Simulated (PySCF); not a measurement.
# C5H10O3: results and run times by method

C5H10O3 (SMILES COC(=O)C(C)OC) has 18 atoms, and is taken here as neutral and with spin multiplicity 1. An NMR calculation at the PBE0/pcSseg-1 level (186 basis functions) needed 26 s in PySCF, on 1 thread of an Arm Neoverse V1.

Neighbour distances: C–O 1.20 to 1.42 Å, C–C 1.53 Å, C–H 1.09 to 1.10 Å. NMR calculations, computed with PySCF 2.14.0 (with in-house routines). Settings: density fitting. Hardware for each run: 1 thread of an Arm Neoverse V1.

| Method | Basis | Mean C shielding (ppm) | Mean H shielding (ppm) | HOMO–LUMO gap (eV) | Wall time | Notes |
| --- | --- | --- | --- | --- | --- | --- |
| revPBE | cc-pVDZ (162 functions) | 120.2 | 28.81 | 4.97 | 34 s |  |
| PBE0 | pcSseg-1 (186 functions) | 107.8 | 28.66 | 7.63 | 26 s | also field gradients |

No cost ratio is given, since the runs differ in settings.

Times are wall-clock times, each measured once on a shared host, where other jobs can slow it. Results belong to these settings; their convergence is not shown here.
